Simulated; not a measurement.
# The cost of calculations on C2H7GaO

C2H7GaO has 11 atoms, and is taken here as neutral and with spin multiplicity 1. A run at the CCSD(T)/def2-TZVPP level (239 basis functions) finished in 87 s, on 4 threads of an Intel Xeon Platinum 8375C (Ice Lake).

Neighbour distances: Ga–O 1.85 Å, C–O 1.32 Å, Ga–H 1.62 Å, C–H 1.08 to 1.10 Å. No bond of normal length joins CH3GaO, CH3 and H, which come within 1.35 Å. The geometry comes from a search for a transition state. Single points, run with an electronic-structure code. Each run used 4 threads of an Intel Xeon Platinum 8375C (Ice Lake).

| Method | Basis | Energy (hartree) | Correlation energy (hartree) | HOMO–LUMO gap (eV) | Wall time | Notes |
| --- | --- | --- | --- | --- | --- | --- |
| LDA | def2-TZVPP (239 functions) | −2076.12818 | – | – | 1.1 s |  |
| PBE-D4 | def2-TZVPP (239 functions) | −2079.98605 | – | – | 1.6 s |  |
| B97M-V | def2-TZVPP (239 functions) | −2080.06394 | – | – | 6.5 s |  |
| r²SCAN-D4 | def2-TZVPP (239 functions) | −2080.35944 | – | – | 2.9 s |  |
| HF | STO-3G (40 functions) | −2053.37601 | – | – | 0.30 s |  |
| B3LYP-D4 | def2-TZVPP (239 functions) | −2080.52671 | – | – | 2.2 s |  |
| PBE0-D4 | def2-TZVPP (239 functions) | −2080.01904 | – | 3.10 | 2.3 s |  |
| ωB97M-V | def2-TZVPP (239 functions) | −2080.25385 | – | – | 6.0 s |  |
| PBE-QIDH | def2-TZVPP (239 functions) | −2079.64275 | – | – | 6.0 s | 12 frozen orbitals |
| MP2 | def2-QZVPP (470 functions) | −2079.02602 | −1.16285 | – | 24 s | 12 frozen orbitals |
| RPA@PBE | def2-TZVPP (239 functions) | −2079.14359 | −1.39366 | – | 4.5 s | 12 frozen orbitals |
| CCSD(T) | def2-TZVPP (239 functions) | −2078.74951 | −0.93418 | – | 87 s | 12 frozen orbitals |

With matching settings and hardware, PBE-QIDH/def2-TZVPP took about 3.8 times as long as PBE-D4/def2-TZVPP, RPA@PBE/def2-TZVPP about 2.8 times and CCSD(T)/def2-TZVPP about 54 times. No ratio to PBE-D4/def2-TZVPP is drawn for MP2/def2-QZVPP, since the runs differ in settings.

The CCSD(T)/def2-TZVPP run was launched with `dft run in.yaml --threads 4 --pin off --events-out ev --progress --plain --max-ram 9574MiB`.

Times are wall-clock times, each measured once on a host shared with other jobs, which makes it rough. The program was a development build of December 2026, and later builds may differ in speed. Unless noted, its times include a search for a lower state from other starts. Results belong to these settings; their convergence is not shown here.
